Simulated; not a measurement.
# The cost of calculations on Ge9NH16

Ge9NH16 has 26 atoms, and is taken here with a charge of +1 and with spin multiplicity 1. A run at the PBE0-D4/def2-TZVP level (559 basis functions) needed 9.5 s, on one NVIDIA H100 GPU and 2 threads of an AMD EPYC 7R13 (Zen 3), building on an earlier run.

Neighbour distances: Ge–Ge 2.43 Å, Ge–N 1.98 Å, Ge–H 1.53 to 1.54 Å, N–H 1.03 Å. Single points, computed with an electronic-structure code. Settings: def2-TZVP (559 functions); no search from other starts; density fitting; started from an earlier run. Each one ran with one NVIDIA H100 GPU and 2 threads of an AMD EPYC 7R13 (Zen 3).

| Method | Energy (hartree) | HOMO–LUMO gap (eV) | Wall time |
| --- | --- | --- | --- |
| PBE-D4 | −18754.49462 | 4.16 | 8.0 s |
| PBE0-D4 | −18755.00157 | 5.87 | 9.5 s |

No ratio is drawn from the two times, because of a start from an earlier run. A busy host probably lengthened the runs of PBE-D4 and PBE0-D4.

The PBE0-D4 run was launched with `dft run in.yaml --threads 2 --pin off --events-out ev --progress --plain --max-ram 32768MiB --backend cuda --devices 0, --max-vram 18GiB`.

Times are wall-clock times, each measured once on a host shared with other jobs, which makes it rough. Other jobs may have used the GPU too. The program was a development build of December 2026, and later builds may differ in speed. Results belong to these settings; their convergence is not shown here.
